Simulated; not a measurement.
# The cost of calculations on CH4AlFN

CH4AlFN (SMILES C=[NH+][AlH][F]) has 8 atoms, and is taken here with a charge of +1 and with spin multiplicity 1. A run at the CCSD(T)/def2-TZVP level (154 basis functions) took 27 s, on 2 threads of an Arm Neoverse V1. Every run below took under a minute.

Neighbour distances include: Al–F 1.64 Å, Al–N 1.94 Å, C–N 1.28 Å, Al–H 1.54 Å. Single points, run with an electronic-structure code. Each one ran with 2 threads of an Arm Neoverse V1.

| Method | Basis | Energy (hartree) | Correlation energy (hartree) | HOMO–LUMO gap (eV) | Wall time | Notes |
| --- | --- | --- | --- | --- | --- | --- |
| PBE0 | def2-TZVPD (193 functions) | −437.12033 | – | 7.10 | 6.6 s | also forces |
| CCSD(T) | def2-TZVP (154 functions) | −436.66343 | −0.71304 | – | 27 s | 8 frozen orbitals |

No ratio is drawn from the two times, since the runs differ in settings.

Neighbour distances at the start include: Al–F 1.62 Å, Al–N 1.96 Å, C–N 1.27 Å, Al–H 1.49 Å. Geometry optimisations, computed with an electronic-structure code.

| Method | Basis | Energy (hartree) | Wall time | Hardware |
| --- | --- | --- | --- | --- |
| PBE-D4 | cc-pVDZ (80 functions) | −436.99821 | 13 s | 1 thread, Intel Xeon Platinum 8488C (Sapphire Rapids) |
| r²SCAN | def2-SVP (80 functions) | −436.99808 | 16 s | 2 threads, Arm Neoverse V1 |

No cost ratio is given, since the runs differ in hardware and settings.

The CCSD(T)/def2-TZVP run was launched with `dft run input.yaml --threads 2 --pin off --max-ram 4350MiB --events-out events.jsonl --progress --plain --runs-dir runs`.

Each time is the wall time of a single run on a shared host, where other jobs can slow it. The times of the program are those of a development build of December 2026. Unless noted, its times include a search for a lower state from other starts. Results belong to these settings; their convergence is not shown here.
